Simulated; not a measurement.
Timings for Al2S3O12: PBE and r²SCAN

The system is a periodic cell of composition Al2S3O12. A run at the r²SCAN level (34 atoms, 4×4×4 k mesh) needed 74 s, on 1 thread of an Intel Xeon 6975P-C (Granite Rapids). Every run below took under five minutes.

Starting cell: 34 atoms, space group R-3, edges of 8.497 Å, angles of 56.4°, 11.70 Å³ per atom. Relaxation of the atoms, run with an electronic-structure code. Further output: populations, fields on a grid and field gradients. Settings: plane waves to 420 eV with PAW; a 4×4×4 k mesh; no spin polarisation. PBE took 3.1 min on 1 thread of an Intel Xeon 6975P-C (Granite Rapids). Result: gap 6.26 eV.

Cell: 34 atoms, space group R-3, edges of 8.497 Å, angles of 56.4°, 11.70 Å³ per atom. Single point with forces, stress, populations and field gradients, run with an electronic-structure code. Settings: plane waves to 500 eV with PAW; a 4×4×4 k mesh; no spin polarisation. r²SCAN took 74 s on 1 thread of an Intel Xeon 6975P-C (Granite Rapids). Result: gap 7.04 eV, pressure −3.0 GPa, largest force 0.634 eV/Å.

The forces show that the atoms are well away from equilibrium.

The r²SCAN run was launched with:
    dft run input.yaml --threads 1 --pin off --max-ram 3072MiB --backend cpu --events-out ev --progress --plain --runs-dir out

Each time is the wall time of a single run on a host shared with other jobs, which makes it rough. The program was a development build of December 2026, and later builds may differ in speed. Gaps are read on the k mesh, which can miss the band edges. Results belong to these settings; their convergence is not shown here.
